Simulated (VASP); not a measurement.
# What PBE and r²SCAN cost for NaCl3

The system is a crystal of composition NaCl3. A run at the r²SCAN level (8 atoms, 6×6×6 k mesh) finished in 9.0 min in VASP, with 1 MPI rank on an Intel Xeon Platinum 8259CL (Cascade Lake). Every run below took under ten minutes.

Cell: 8 atoms, space group Pm-3n, edges of 5.527 Å, angles of 90°, 21.10 Å³ per atom. Single points, run with VASP 6.6.1. Settings: plane waves to 520 eV with PAW (Cl, Na_pv); no spin polarisation.
- PBE (5×5×5 mesh; also fields on a grid): 38 s with 1 MPI rank on an Intel Xeon 6975P-C (Granite Rapids); no gap, pressure 0.0 GPa
- r²SCAN (6×6×6 mesh): 9.0 min with 1 MPI rank on an Intel Xeon Platinum 8259CL (Cascade Lake); no gap, pressure −1.0 GPa

No cost ratio is given, since the runs differ in hardware and settings. The time of r²SCAN includes a first step with PBE, which took 2.3 min.

Each step of the r²SCAN run was launched with `mpirun -np 1 vasp_std > vasp.out`.

Each time is the wall time of a single run on a shared host, where other jobs can slow it. The results hold for the settings shown, and need not be converged.
